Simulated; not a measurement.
# Timings for C4H12HfS4: LDA, CCSD(T) and more

C4H12HfS4 has 21 atoms, and is taken here as neutral and with spin multiplicity 1. A run at the CCSD(T)/def2-TZVPP level (516 basis functions) took 51 s, on one NVIDIA H100 GPU and 4 threads of an AMD EPYC 7R13 (Zen 3). Every run below took under a minute.

Neighbour distances: Hf–S 2.41 to 2.44 Å, Hf–C 3.07 Å, C–S 1.82 to 1.83 Å, C–H 1.09 to 1.10 Å. Single points, computed with an electronic-structure code. Settings: core potential. Hardware for each run: one NVIDIA H100 GPU and 4 threads of an AMD EPYC 7R13 (Zen 3).

| Method | Basis | Energy (hartree) | Correlation energy (hartree) | HOMO–LUMO gap (eV) | Dipole (D) | Wall time | Notes |
| --- | --- | --- | --- | --- | --- | --- | --- |
| LDA | def2-TZVPP (516 functions) | −1793.62420 | – | 3.02 | – | 3.0 s |  |
| BLYP-D4 | def2-TZVPP (516 functions) | −1800.64783 | – | 3.12 | – | 3.6 s |  |
| B97M-V | def2-TZVPP (516 functions) | −1800.34920 | – | 3.60 | – | 6.0 s |  |
| r²SCAN-D4 | def2-TZVPP (516 functions) | −1800.56166 | – | 3.55 | 3.00 | 4.6 s | also forces |
| CAM-B3LYP-D4 | def2-TZVPP (516 functions) | −1800.64509 | – | 7.36 | – | 2.6 s |  |
| HSE06-D4 | def2-TZVPP (516 functions) | −1799.94903 | – | 4.30 | – | 3.4 s |  |
| PBE0-D4 | def2-TZVPP (516 functions) | −1799.99071 | – | 5.07 | – | 4.7 s |  |
| PBE-QIDH | def2-TZVPP (516 functions) | −1799.53005 | – | – | – | 4.1 s | 24 frozen orbitals |
| MP2 | def2-QZVPP (949 functions) | −1798.30735 | −1.90800 | – | – | 7.0 s | 24 frozen orbitals |
| RPA@PBE | def2-TZVPP (516 functions) | −1799.10800 | −2.88638 | – | – | 5.5 s | 24 frozen orbitals |
| CCSD(T) | def2-TZVPP (516 functions) | −1798.27986 | −1.93299 | – | – | 51 s | 24 frozen orbitals |

No ratio to LDA/def2-TZVPP is drawn for the higher levels, because of different settings or a GPU on a shared host.

The CCSD(T)/def2-TZVPP run was launched with `dft run in.yaml --threads 4 --pin off --events-out ev --progress --plain --max-ram 46080MiB --backend cuda --devices 0, --max-vram 37GiB`.

Each time is the wall time of a single run on a host shared with other jobs, which makes it rough. Other jobs may have used the GPU too. The program was a development build of December 2026, and later builds may differ in speed. Unless noted, its times include a search for a lower state from other starts. The results hold for the settings shown, and need not be converged.
